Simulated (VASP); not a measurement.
# How long does HSE06 take for K2TaNbO6?

The system is an interface cell of composition K2TaNbO6. A run at the HSE06 level (10 atoms, 4×4×1 k mesh) finished in 9.5 min in VASP, with 1 MPI rank on an Intel Xeon. Every run below took under ten minutes.

Cell: 10 atoms, edges of 3.985, 3.985 and 7.974 Å, angles of 90°. Single points with forces and stress, computed with VASP 6.6.1. Settings: plane waves to 520 eV with PAW (K_sv, Nb_sv, O, Ta_pv); no spin polarisation.

| Method | k mesh | Gap (eV) | Largest force (eV/Å) | Wall time | Hardware | Notes |
| --- | --- | --- | --- | --- | --- | --- |
| PBEsol | 5×5×2 | 1.61 | 0.083 | 94 s | 1 MPI rank, Intel Xeon (Emerald Rapids) |  |
| HSE06 | 4×4×1 | 2.71 | 0.177 | 9.5 min | 1 MPI rank, Intel Xeon | PRECFOCK = Fast |

No cost ratio is given, since the runs differ in hardware and settings. The time of HSE06 includes a first step with PBE, which took 31 s.

Each step of the HSE06 run was launched with `mpirun -np 1 vasp_std > vasp.out`.

Each time is the wall time of a single run on a shared host, where other jobs can slow it. Gaps lie between the cell's highest filled and lowest empty level on the k mesh. The 4×4×1 mesh is coarse, and a denser one would cost more. The results hold for the settings shown, and need not be converged.
